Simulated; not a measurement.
# Timings for MgZn32S32: PBEsol and HSE06

The system is a supercell of composition MgZn32S32 with a charge of +1 per cell. A run at the HSE06 level (65 atoms, 1×1×1 shifted k mesh) finished in 47 s, on one NVIDIA GB200 GPU and 8 threads of an Arm Neoverse V2. Every run below took under a minute.

Cell: 65 atoms, edges of 10.713 Å, angles of 90°, 18.91 Å³ per atom. Single point with forces, populations and analysis of states, run with an electronic-structure code. Settings: plane waves to 420 eV with PAW; a 1×1×1 shifted k mesh; spin-polarised; symmetry off. HSE06 took 47 s on one NVIDIA GB200 GPU and 8 threads of an Arm Neoverse V2. Result: largest force 0.174 eV/Å.

At one k point in this cell, the results of HSE06 may be off.

Starting cell: 65 atoms, edges of 10.713 Å, angles of 90°, 18.91 Å³ per atom. Its atoms' positions may differ from those above. Relaxation of the atoms, computed with an electronic-structure code. Further output: populations. Settings: plane waves to 420 eV with PAW; a 1×1×1 shifted k mesh; spin-polarised; symmetry off. PBEsol took 6.6 s on one NVIDIA GB200 GPU and 8 threads of an Arm Neoverse V2. Result: gap 0.05 eV, net moment 0.87 μB.

The HSE06 run was launched with `dft run in.yaml --threads 8 --pin off --max-ram 118750MiB --runs-dir r --events-out ev --progress --plain --backend cuda --devices 0, --max-vram 170GiB`.

Each time is the wall time of a single run on a shared host, where other jobs can slow it. Other jobs may have used the GPU too. The times of the program are those of a development build of December 2026. With spin, its times can include a search for a lower state. Gaps lie between the cell's highest filled and lowest empty level on the k mesh. Results belong to these settings; their convergence is not shown here.
